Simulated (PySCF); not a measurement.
# Timings for C6H8BNO3: mPW1PW91 and PBE0

C6H8BNO3 (SMILES CC(=O)c1ccc(B(O)O)[nH]1) has 19 atoms, and is taken here as neutral and with spin multiplicity 1. A run at the PBE0/def2-SVP level (194 basis functions) took 13 s in PySCF, on 1 thread of an Intel Xeon 6975P-C (Granite Rapids). Every run below took under a minute.

Neighbour distances include: C–O 1.21 Å, C–N 1.36 Å, B–O 1.36 Å, C–C 1.39 to 1.52 Å. NMR calculation, computed with PySCF 2.14.0 (with in-house routines). Settings: 6-31G* (170 functions); density fitting. mPW1PW91 took 21 s on 1 thread of an Intel Xeon 6975P-C (Granite Rapids). Result: mean C shielding 83.3 ppm, mean H shielding 27.89 ppm, HOMO–LUMO gap 5.33 eV.

The geometry is the same as above. Single point, computed with PySCF 2.14.0 (with in-house routines). Settings: def2-SVP (194 functions); density fitting. PBE0 took 13 s on 1 thread of an Intel Xeon 6975P-C (Granite Rapids). Result: energy −537.86001 hartree, HOMO–LUMO gap 5.35 eV, dipole 4.01 D.

Times are wall-clock times, each measured once on a shared host, where other jobs can slow it. The results hold for the settings shown, and need not be converged.
